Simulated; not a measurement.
# The cost of calculations on SnH3S

SnH3S has 5 atoms, and is taken here with a charge of +1 and with spin multiplicity 1. A run at the CCSD(T)/def2-TZVPP level (134 basis functions) finished in 12 s, on 2 threads of an Arm Neoverse V2. Every run below took under a minute.

Neighbour distances: Sn–S 2.71 Å, Sn–H 1.76 Å, S–H 1.35 Å. Single points, run with an electronic-structure code. Settings: def2-TZVPP (134 functions); core potential. Hardware for each run: 2 threads of an Arm Neoverse V2.
- PBE-D4: 1.0 s; energy −613.86816 hartree
- r²SCAN-D4: 2.3 s; energy −614.08995 hartree
- B3LYP-D4: 1.5 s; energy −614.14506 hartree
- PBE0-D4: 1.4 s; energy −613.90763 hartree, HOMO–LUMO gap 4.35 eV
- ωB97M-V: 4.8 s; energy −613.96030 hartree
- CCSD(T) (9 frozen orbitals): 12 s; energy −612.92128 hartree, correlation energy −0.52078 hartree

On like hardware and at like settings, r²SCAN-D4 took about 2.3 times as long as PBE-D4, ωB97M-V about 4.8 times and CCSD(T) about 12 times.

The CCSD(T) run was launched with `dft run in.yaml --threads 2 --pin off --events-out ev --progress --plain --max-ram 4352MiB`.

Times are wall-clock times, each measured once on a shared host, where other jobs can slow it. The times of the program are those of a development build of December 2026. Unless noted, its times include a search for a lower state from other starts. Results belong to these settings; their convergence is not shown here.
